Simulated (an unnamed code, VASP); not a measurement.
# The cost of calculations on C65

The system is a supercell of composition C65 with a charge of +1 per cell.

Cell: 65 atoms, edges of 7.108 Å, angles of 90°, 5.52 Å³ per atom. Single points with forces and populations, run with the unnamed code. Settings: spin-polarised. Each run used one NVIDIA H100 GPU and 2 threads of an AMD EPYC 7R13 (Zen 3).

| Method | Basis | k mesh | Gap (eV) | Largest force (eV/Å) | Net moment (μB) | Wall time | Notes |
| --- | --- | --- | --- | --- | --- | --- | --- |
| PBE | PAW, 420 eV | 1×1×1 shifted | 0.53 | 0.155 | 1.00 | 2.7 s | symmetry off; also analysis of states |
| PBEsol | PAW, 420 eV | 2×2×2 shifted | 0.48 | 0.337 | 1.00 | 4.0 s |  |
| r²SCAN | PAW, 500 eV | 1×1×1 shifted | 0.64 | 0.645 | 1.00 | 5.0 s | symmetry off; also analysis of states |

No ratio to PBE is drawn for r²SCAN, since the runs differ in settings.

The cell is the same as above. Single points with forces, stress, populations and fields on a grid, run with VASP 6.6.1. Settings: plane waves to 520 eV with PAW (C); a 1×1×1 k mesh; spin-polarised.

| Method | Largest force (eV/Å) | Net moment (μB) | Hardware | Notes |
| --- | --- | --- | --- | --- |
| PBEsol | 1.084 | 1.00 | 1 MPI rank, AMD EPYC (Zen 5) |  |
| HSE06 | 0.679 | 1.00 | 1 × NVIDIA H100 + 4 MPI ranks, AMD EPYC 7R13 (Zen 3) | PRECFOCK = Fast |

The forces show that the atoms are well away from equilibrium.

Each step of the HSE06 run was launched with `mpirun -np 4 vasp_gam > vasp.out`.

Each time is the wall time of a single run on a host shared with other jobs, which makes it rough. Other jobs may have used the GPU too. The unnamed code was a development build of December 2026, and later builds may differ in speed. With spin, its times can include a search for a lower state. Gaps lie between the cell's highest filled and lowest empty level on the k mesh. The 1×1×1 mesh is coarse, and a denser one would cost more. Results belong to these settings; their convergence is not shown here.
